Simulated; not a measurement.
# What r²SCAN and CCSD(T) cost for C2H10ClNSi2

C2H10ClNSi2 (SMILES CCN[SiH2][SiH2]Cl) has 16 atoms, and is taken here as neutral and with spin multiplicity 1. A run at the CCSD(T)/def2-SVP level (146 basis functions) took 25 s, on 4 threads of an Arm Neoverse V1.

Neighbour distances include: Si–Cl 2.11 Å, Si–Si 2.35 Å, Si–N 1.74 Å, C–N 1.46 Å. Single points, run with an electronic-structure code. Each one ran with 4 threads of an Arm Neoverse V1.
- MP2 (def2-TZVPP, 359 functions; 18 frozen orbitals): 10 s; energy −1174.52691 hartree, correlation energy −1.00062 hartree
- CCSD(T) (def2-SVP, 146 functions; 18 frozen orbitals): 25 s; energy −1173.90586 hartree, correlation energy −0.89598 hartree

No cost ratio is given, since the runs differ in settings.

Another geometry was used too. Neighbour distances include: Si–Cl 2.04 Å, Si–Si 2.31 Å, Si–N 1.72 Å, C–N 1.45 Å. Single point, run with an electronic-structure code. Settings: def2-SVP (146 functions); no search from other starts. r²SCAN-D4 took 2.3 s on 4 threads of an Arm Neoverse V1. Result: energy −1175.63051 hartree.

The CCSD(T)/def2-SVP run was launched with `dft run input.yaml --threads 4 --pin off --max-ram 7830MiB --events-out events.jsonl --progress --plain --runs-dir runs`.

Each time is the wall time of a single run on a host shared with other jobs, which makes it rough. The program was a development build of December 2026, and later builds may differ in speed. Unless noted, its times include a search for a lower state from other starts. Results belong to these settings; their convergence is not shown here.
